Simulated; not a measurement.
# AlSiNH4O2 at 11 levels of theory: results, times and hardware

AlSiNH4O2 (SMILES N[SiH]1[O][Al]1[OH]) has 9 atoms, and is taken here as neutral and with spin multiplicity 1. A run at the CCSD(T)/def2-TZVPP level (233 basis functions) needed 81 s, on 4 threads of an Arm Neoverse V1. Every run below took under five minutes.

Neighbour distances include: Al–Si 2.29 Å, Si–O 1.66 Å, Si–N 1.69 Å, Al–O 1.69 to 1.74 Å. Single points, run with an electronic-structure code. Hardware for each run: 4 threads of an Arm Neoverse V1.

| Method | Basis | Energy (hartree) | Correlation energy (hartree) | HOMO–LUMO gap (eV) | Dipole (D) | Wall time | Notes |
| --- | --- | --- | --- | --- | --- | --- | --- |
| BLYP-D4 | def2-TZVPP (233 functions) | −739.75880 | – | 3.03 | – | 1.9 s |  |
| revPBE-D4 | def2-TZVPP (233 functions) | −739.61275 | – | 3.09 | – | 1.8 s |  |
| B97M-V | def2-TZVPP (233 functions) | −739.59020 | – | 3.40 | – | 7.5 s |  |
| r²SCAN-D4 | def2-TZVPP (233 functions) | −739.62813 | – | 3.50 | 2.61 | 4.3 s | also forces |
| HSE06-D4 | def2-TZVPP (233 functions) | −739.30069 | – | 4.11 | – | 2.9 s |  |
| PBE0-D4 | def2-TZVPP (233 functions) | −739.32283 | – | 4.87 | – | 2.5 s |  |
| r²SCANh-D4 | def2-TZVPP (233 functions) | −739.61054 | – | 4.16 | – | 4.2 s |  |
| PBE-QIDH | def2-TZVPP (233 functions) | −739.11779 | – | – | – | 4.6 s | 13 frozen orbitals |
| MP2 | def2-QZVPP (431 functions) | −738.57779 | −0.94928 | – | – | 16 s | 13 frozen orbitals |
| RPA@PBE | def2-TZVPP (233 functions) | −738.92493 | −1.38997 | – | – | 5.5 s | 13 frozen orbitals |
| CCSD(T) | def2-TZVPP (233 functions) | −738.53762 | −0.93612 | – | – | 81 s | 13 frozen orbitals |

With matching settings and hardware, PBE-QIDH/def2-TZVPP took about 2.4 times as long as BLYP-D4/def2-TZVPP, RPA@PBE/def2-TZVPP about 2.9 times and CCSD(T)/def2-TZVPP about 42 times. No ratio to BLYP-D4/def2-TZVPP is drawn for r²SCAN-D4/def2-TZVPP or MP2/def2-QZVPP, since the runs differ in settings.

The CCSD(T)/def2-TZVPP run was launched with `dft run in.yaml --threads 4 --pin off --events-out ev --progress --plain --max-ram 10444MiB`.

Times are wall-clock times, each measured once on a host shared with other jobs, which makes it rough. The program was a development build of December 2026, and later builds may differ in speed. Unless noted, its times include a search for a lower state from other starts. The results hold for the settings shown, and need not be converged.
